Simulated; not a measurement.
What HF and r²SCAN cost for C4H4F3NO

C4H4F3NO (SMILES CC(C#N)OC(F)(F)F) has 13 atoms, and is taken here as neutral and with spin multiplicity 1. A run at the r²SCAN-D4/def2-SVP level (146 basis functions) needed 2.1 s, on 4 threads of an Arm Neoverse V1. Every run below took under ten seconds.

Neighbour distances include: C–F 1.32 to 1.35 Å, C–O 1.32 to 1.45 Å, C–N 1.14 Å, C–C 1.46 to 1.53 Å. Single points, computed with an electronic-structure code. Hardware for each run: 4 threads of an Arm Neoverse V1.

Method     Basis                     Energy (hartree)  Wall time  Notes
r²SCAN-D4  def2-SVP (146 functions)  −583.60242        2.1 s      no search from other starts
HF         STO-3G (49 functions)     −573.64466        0.22 s

No cost ratio is given, since the runs differ in settings.

The r²SCAN-D4/def2-SVP run was launched with:
    dft run input.yaml --threads 4 --pin off --max-ram 7830MiB --events-out events.jsonl --progress --plain --runs-dir runs

Times are wall-clock times, each measured once on a shared host, where other jobs can slow it. The times of the program are those of a development build of December 2026. Unless noted, its times include a search for a lower state from other starts. The results hold for the settings shown, and need not be converged.
